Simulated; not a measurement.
# Timings for AlBN2H4: B3LYP and PBE0

AlBN2H4 has 8 atoms, and is taken here with a charge of −1 and with spin multiplicity 2. A run at the PBE0/def2-TZVPD level (190 basis functions) needed 15 s, on 1 thread of an Intel Xeon at 2.5 GHz (Skylake/Cascade Lake).

Neighbour distances include: Al–N 1.80 Å, Al–B 2.24 Å, B–N 1.45 Å, Al–H 1.58 Å. Single point, computed with an electronic-structure code. Settings: def2-TZVPD (190 functions); unrestricted; no search from other starts. PBE0 took 15 s on 1 thread of an Intel Xeon at 2.5 GHz (Skylake/Cascade Lake). Result: energy −379.05247 hartree.

Another geometry was used too. Neighbour distances include: Al–N 1.78 Å, Al–B 2.21 Å, B–N 1.44 Å, Al–H 1.57 Å. Single point with forces, computed with an electronic-structure code. Settings: cc-pVDZ (80 functions); unrestricted. B3LYP took 6.0 s on 2 threads of an Arm Neoverse V2. Result: energy −379.26946 hartree.

The PBE0/def2-TZVPD run was launched with `dft run input.yaml --threads 1 --pin off --max-ram 2610MiB --events-out events.jsonl --progress --plain --runs-dir runs`.

Times are wall-clock times, each measured once on a shared host, where other jobs can slow it. The times of the program are those of a development build of December 2026. Unless noted, its times include a search for a lower state from other starts. The results hold for the settings shown, and need not be converged.
